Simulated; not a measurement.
# Zr4P: results and run times by method

The system is a crystal of composition Zr4P. A run at the r²SCAN level (10 atoms, 6×6×6 k mesh) finished in 7.0 min, on 1 thread of an Arm Neoverse V2. Every run below took under ten minutes.

Cell: 10 atoms, space group Cccm, edges of 6.298, 6.298 and 5.357 Å, angles of 90°, 90° and 97.5°, 21.07 Å³ per atom. Single points with forces, stress, bands on a path, DOS, Bader charges, populations and fields on a grid, computed with an electronic-structure code. Settings: a 6×6×6 k mesh; no spin polarisation. Each one ran with 1 thread of an Arm Neoverse V2.
- PBE (plane waves to 420 eV with PAW): 4.8 min; no gap, pressure 0.0 GPa, largest force 0.005 eV/Å
- r²SCAN (plane waves to 500 eV with PAW): 7.0 min; no gap, pressure 0.1 GPa, largest force 0.177 eV/Å

No cost ratio is given, since the runs differ in settings.

The r²SCAN run was launched with `dft run input.yaml --threads 1 --pin off --max-ram 2560MiB --backend cpu --events-out ev --progress --plain --runs-dir out`.

Each time is the wall time of a single run on a host shared with other jobs, which makes it rough. The times of the program are those of a development build of December 2026. The results hold for the settings shown, and need not be converged.
